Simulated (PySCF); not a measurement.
# Timings for C3H9AlCl2O: HCTH407 and PBE0

C3H9AlCl2O (SMILES C[O+]([AlH3-])CC(Cl)Cl) has 16 atoms, and is taken here as neutral and with spin multiplicity 1. A TDDFT calculation at the PBE0/def2-SVPD level (233 basis functions) finished in 69 s in PySCF, on 1 thread of an Arm Neoverse N1. Every run below took under five minutes.

Neighbour distances include: C–Cl 1.77 to 1.78 Å, Al–O 1.92 Å, C–O 1.40 to 1.41 Å, C–C 1.53 Å. TDDFT calculations with polarisability, computed with PySCF 2.14.0 (with in-house routines). Settings: def2-SVPD (233 functions); density fitting.
- HCTH407 (1 singlet): 36 s on 1 thread of an Arm Neoverse V2; lowest singlet excitation 4.12 eV, HOMO–LUMO gap 4.11 eV
- PBE0 (6 singlets and 2 triplets): 69 s on 1 thread of an Arm Neoverse N1; lowest singlet excitation 5.48 eV, HOMO–LUMO gap 6.38 eV

No cost ratio is given, since the runs differ in hardware and settings.

Each time is the wall time of a single run on a shared host, where other jobs can slow it. The results hold for the settings shown, and need not be converged.
